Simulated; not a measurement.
C3H6BGa at 11 levels of theory: results, times and hardware

C3H6BGa (SMILES BC1C=[C]1[GaH2]) has 11 atoms, and is taken here as neutral and with spin multiplicity 1. A run at the CCSD(T)/def2-TZVPP level (256 basis functions) needed 80 s, on 4 threads of an Intel Xeon Platinum 8581C (Emerald Rapids). Every run below took under five minutes.

Neighbour distances include: Ga–C 1.93 Å, C–C 1.28 to 1.61 Å, B–C 1.52 Å, Ga–H 1.56 Å. Single points, computed with an electronic-structure code. Each one ran with 4 threads of an Intel Xeon Platinum 8581C (Emerald Rapids).

Method     Basis                       Energy (hartree)  Correlation energy (hartree)  HOMO–LUMO gap (eV)  Dipole (D)  Wall time  Notes
LDA        def2-TZVPP (256 functions)  −2063.12250       –                             3.18                –           0.85 s
BLYP-D4    def2-TZVPP (256 functions)  −2067.56963       –                             3.25                –           1.4 s
B97M-V     def2-TZVPP (256 functions)  −2067.20481       –                             3.60                –           4.6 s
r²SCAN-D4  def2-TZVPP (256 functions)  −2067.45102       –                             3.67                1.83        3.0 s      also forces
HSE06-D4   def2-TZVPP (256 functions)  −2067.11081       –                             4.45                –           2.3 s
PBE0-D4    def2-TZVPP (256 functions)  −2067.12105       –                             5.21                –           2.8 s
ωB97X-V    def2-TZVPP (256 functions)  −2067.33650       –                             9.46                –           4.5 s
PBE-QIDH   def2-TZVPP (256 functions)  −2066.75197       –                             –                   –           3.6 s      13 frozen orbitals
MP2        def2-QZVPP (497 functions)  −2066.09073       −1.08886                      –                   –           20 s       13 frozen orbitals
RPA@PBE    def2-TZVPP (256 functions)  −2066.21904       −1.33025                      –                   –           3.1 s      13 frozen orbitals
CCSD(T)    def2-TZVPP (256 functions)  −2065.83060       −0.87550                      –                   –           80 s       13 frozen orbitals

With matching settings and hardware, PBE-QIDH/def2-TZVPP took about 2.5 times as long as BLYP-D4/def2-TZVPP, RPA@PBE/def2-TZVPP about 2.2 times and CCSD(T)/def2-TZVPP about 57 times. No ratio to BLYP-D4/def2-TZVPP is drawn for r²SCAN-D4/def2-TZVPP or MP2/def2-QZVPP, since the runs differ in settings.

The CCSD(T)/def2-TZVPP run was launched with:
    dft run in.yaml --threads 4 --pin off --events-out ev --progress --plain --max-ram 10444MiB

Each time is the wall time of a single run on a shared host, where other jobs can slow it. The times of the program are those of a development build of December 2026. Unless noted, its times include a search for a lower state from other starts. The results hold for the settings shown, and need not be converged.
